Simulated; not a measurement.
# In5Sn2 at 3 levels of theory: results, times and hardware

In5Sn2 has 7 atoms, and is taken here with a charge of +1 and with spin multiplicity 1. A run at the PBE0-D4/def2-TZVP level (350 basis functions) took 31 s, on 4 threads of an Arm Neoverse V2. Every run below took under five minutes.

Neighbour distances: Sn–Sn 2.94 Å, In–Sn 2.87 to 3.27 Å, In–In 3.00 to 3.50 Å. Single points, run with an electronic-structure code. Settings: def2-TZVP (350 functions); no search from other starts; core potential. Each one ran with 4 threads of an Arm Neoverse V2.
- PBE-D4 (started from an earlier run): 13 s; energy −1379.37849 hartree, HOMO–LUMO gap 0.15 eV
- PBE0-D4: 31 s; energy −1379.35287 hartree, HOMO–LUMO gap 1.25 eV
- ωB97X-V (started from an earlier run): 3.6 min; energy −1379.09887 hartree, HOMO–LUMO gap 4.35 eV

No ratio to PBE-D4 is drawn for PBE0-D4 or ωB97X-V, because of different settings or a start from an earlier run.

The PBE0-D4 run was launched with `dft run in.yaml --threads 4 --pin off --events-out ev --progress --plain --max-ram 6963MiB`.

Times are wall-clock times, each measured once on a host shared with other jobs, which makes it rough. The program was a development build of December 2026, and later builds may differ in speed. The results hold for the settings shown, and need not be converged.
